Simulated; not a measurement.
# How long does CCSD(T) take for C2H5BN?

C2H5BN has 9 atoms, and is taken here with a charge of +1 and with spin multiplicity 1. A run at the CCSD(T)/def2-TZVPP level (194 basis functions) needed 52 s, on 2 threads of an Intel Xeon Platinum 8175M (Skylake).

Neighbour distances include: C–N 1.19 Å, B–N 1.37 Å, B–C 1.80 Å, C–H 1.09 to 1.13 Å. Single points, run with an electronic-structure code. Settings: def2-TZVPP (194 functions). Each one ran with 2 threads of an Intel Xeon Platinum 8175M (Skylake).
- PBE-D4: 2.1 s; energy −158.28978 hartree
- r²SCAN-D4: 3.6 s; energy −158.40604 hartree
- B3LYP-D4: 3.2 s; energy −158.52224 hartree
- PBE0-D4: 3.0 s; energy −158.30598 hartree, HOMO–LUMO gap 5.82 eV
- ωB97M-V: 7.5 s; energy −158.43709 hartree
- CCSD(T) (4 frozen orbitals): 52 s; energy −158.15601 hartree, correlation energy −0.65015 hartree

At the same numerical settings on the same kind of machine, r²SCAN-D4 took about 1.7 times as long as PBE-D4, ωB97M-V about 3.6 times and CCSD(T) about 24 times.

The CCSD(T) run was launched with `dft run in.yaml --threads 2 --pin off --events-out ev --progress --plain --max-ram 4352MiB`.

Times are wall-clock times, each measured once on a host shared with other jobs, which makes it rough. The times of the program are those of a development build of December 2026. Unless noted, its times include a search for a lower state from other starts. Results belong to these settings; their convergence is not shown here.
